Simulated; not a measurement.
# What PBE and r²SCAN cost for Cs3Tl3N2

The system is a crystal of composition Cs3Tl3N2. A run at the r²SCAN level (8 atoms, 6×6×6 k mesh) finished in 85 s, on 1 thread of an Arm Neoverse V1.

Cell: 8 atoms, space group R-3m, edges of 7.909 Å, angles of 60.8°, 44.56 Å³ per atom. Single points with forces and stress, computed with an electronic-structure code. Settings: no spin polarisation. Each one ran with 1 thread of an Arm Neoverse V1.
- PBE (plane waves to 420 eV with PAW; 3×3×3 mesh): 8.0 s; no gap, pressure 0.1 GPa, largest force 0.164 eV/Å
- r²SCAN (plane waves to 500 eV with PAW; 6×6×6 mesh): 85 s; no gap, pressure −0.7 GPa, largest force 1.078 eV/Å

No cost ratio is given, since the runs differ in settings.

The r²SCAN run was launched with `dft run input.yaml --threads 1 --pin off --max-ram 2560MiB --backend cpu --events-out ev --progress --plain --runs-dir out`.

Times are wall-clock times, each measured once on a shared host, where other jobs can slow it. The program was a development build of December 2026, and later builds may differ in speed. Results belong to these settings; their convergence is not shown here.
